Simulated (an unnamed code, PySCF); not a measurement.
C3H9Bi: results and run times by method

C3H9Bi (SMILES [CH3][Bi]([CH3])[CH3]) has 13 atoms, and is taken here as neutral and with spin multiplicity 1. A run at the CCSD(T)/def2-TZVPP level (269 basis functions) took 5.2 min in the unnamed code, on 4 threads of an Arm Neoverse V2.

Neighbour distances: C–Bi 2.25 Å, C–H 1.09 Å. Single points, computed with the unnamed code. Settings: core potential. Hardware for each run: 4 threads of an Arm Neoverse V2.

Method        Basis                       Energy (hartree)  Correlation energy (hartree)  HOMO–LUMO gap (eV)  Dipole (D)  Wall time  Notes
BLYP-D4       def2-TZVPP (269 functions)  −334.32008        –                             4.99                –           2.3 s
revPBE-D4     def2-TZVPP (269 functions)  −334.47617        –                             5.10                –           2.3 s
B97M-V        def2-TZVPP (269 functions)  −334.40369        –                             5.27                –           10 s
r²SCAN-D4     def2-TZVPP (269 functions)  −334.43135        –                             5.63                0.14        5.5 s      also forces
CAM-B3LYP-D4  def2-TZVPP (269 functions)  −334.31005        –                             8.77                –           3.9 s
HSE06-D4      def2-TZVPP (269 functions)  −334.25276        –                             6.02                –           3.7 s
PBE0-D4       def2-TZVPP (269 functions)  −334.26223        –                             6.76                –           3.4 s
B2PLYP        def2-TZVPP (269 functions)  −334.05693        –                             –                   –           7.0 s      7 frozen orbitals
MP2           def2-QZVPP (523 functions)  −333.58125        −1.15267                      –                   –           27 s       7 frozen orbitals
RPA@PBE       def2-TZVPP (269 functions)  −333.88920        −1.51562                      –                   –           8.0 s      7 frozen orbitals
CCSD(T)       def2-TZVPP (269 functions)  −333.46453        −1.04369                      –                   –           5.2 min    7 frozen orbitals

With matching settings and hardware, B2PLYP/def2-TZVPP took about 3.0 times as long as BLYP-D4/def2-TZVPP, RPA@PBE/def2-TZVPP about 3.5 times and CCSD(T)/def2-TZVPP about 140 times. No ratio to BLYP-D4/def2-TZVPP is drawn for r²SCAN-D4/def2-TZVPP or MP2/def2-QZVPP, since the runs differ in settings.

The geometry is the same as above. Single points, run with PySCF 2.14.0. Settings: core potential. Each one ran with 1 thread of an Intel Xeon at 2.5 GHz (Skylake/Cascade Lake).

Method  Basis                      Energy (hartree)  Correlation energy (hartree)  HOMO–LUMO gap (eV)  Dipole (D)  Notes
SVWN5   def2-SVPD (164 functions)  −332.83074        –                             5.09                0.03        also forces
HF      def2-SVP (113 functions)   −332.27345        –                             12.08               0.17        also forces
PBE0    def2-SVP (113 functions)   −334.10482        –                             7.07                0.11        also forces
CCSD    def2-SVP (113 functions)   −332.90171        −0.62826                      –                   –           7 frozen orbitals

The CCSD(T)/def2-TZVPP run was launched with:
    dft run in.yaml --threads 4 --pin off --events-out ev --progress --plain --max-ram 10444MiB

Times are wall-clock times, each measured once on a host shared with other jobs, which makes it rough. The times of the unnamed code are those of a development build of December 2026. Unless noted, its times include a search for a lower state from other starts. The results hold for the settings shown, and need not be converged.
